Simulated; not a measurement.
# What PBE and CCSD(T) cost for C4H9NO

C4H9NO has 15 atoms, and is taken here with a charge of +1 and with spin multiplicity 2. A run at the CCSD(T)/def2-TZVPP level (312 basis functions) finished in 26 s, on one NVIDIA H100 GPU and 2 threads of an AMD EPYC 7R13 (Zen 3). Every run below took under a minute.

Neighbour distances include: C–O 1.21 Å, C–N 1.36 Å, C–C 1.52 Å, N–H 1.00 to 1.01 Å. Single points, run with an electronic-structure code. Settings: unrestricted. Each run used one NVIDIA H100 GPU and 2 threads of an AMD EPYC 7R13 (Zen 3).

| Method | Basis | Energy (hartree) | Correlation energy (hartree) | Wall time | Notes |
| --- | --- | --- | --- | --- | --- |
| PBE-D4 | def2-TZVPP (312 functions) | −287.27127 | – | 6.0 s |  |
| r²SCAN-D4 | def2-TZVPP (312 functions) | −287.46072 | – | 7.5 s |  |
| B3LYP-D4 | def2-TZVPP (312 functions) | −287.63816 | – | 5.0 s |  |
| PBE0-D4 | def2-TZVPP (312 functions) | −287.28951 | – | 5.5 s |  |
| ωB97M-V | def2-TZVPP (312 functions) | −287.48575 | – | 7.5 s |  |
| B2PLYP | def2-TZVPP (312 functions) | −287.37029 | – | 4.9 s | 6 frozen orbitals |
| MP2 | def2-QZVPP (612 functions) | −287.00847 | −1.12693 | 12 s | 6 frozen orbitals |
| CCSD(T) | def2-TZVPP (312 functions) | −287.02773 | −1.15928 | 26 s | 6 frozen orbitals |

No ratio to PBE-D4/def2-TZVPP is drawn for the higher levels, because of different settings or searches for a lower state.

The CCSD(T)/def2-TZVPP run was launched with `dft run in.yaml --threads 2 --pin off --events-out ev --progress --plain --max-ram 22528MiB --backend cuda --devices 0, --max-vram 18GiB`.

Times are wall-clock times, each measured once on a shared host, where other jobs can slow it. Other jobs may have used the GPU too. The program was a development build of December 2026, and later builds may differ in speed. Unless noted, its times include a search for a lower state from other starts. The results hold for the settings shown, and need not be converged.
